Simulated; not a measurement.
# CH5BOSi: results and run times by method

CH5BOSi (SMILES B1OC[SiH2]1) has 9 atoms, and is taken here as neutral and with spin multiplicity 3, which need not be its ground state. A run at the ωB97X-V/x2c-TZVPPall level (205 basis functions) took 93 s, on 2 threads of an Arm Neoverse V1. Every run below took under five minutes.

Neighbour distances include: Si–C 1.92 Å, B–Si 2.02 Å, C–O 1.46 Å, B–O 1.36 Å. Single points, run with an electronic-structure code. Settings: restricted open-shell. Hardware for each run: 2 threads of an Arm Neoverse V1.
- RPBE (ANO-RCC-VTZP, 194 functions): 21 s; energy −431.25966 hartree
- ωB97X-V (x2c-TZVPPall, 205 functions): 93 s; energy −431.16970 hartree

No cost ratio is given, since the runs differ in settings.

The ωB97X-V/x2c-TZVPPall run was launched with `dft run in.yaml --threads 2 --pin off --events-out ev --progress --plain --max-ram 4352MiB`.

Each time is the wall time of a single run on a host shared with other jobs, which makes it rough. The program was a development build of December 2026, and later builds may differ in speed. Unless noted, its times include a search for a lower state from other starts. Results belong to these settings; their convergence is not shown here.
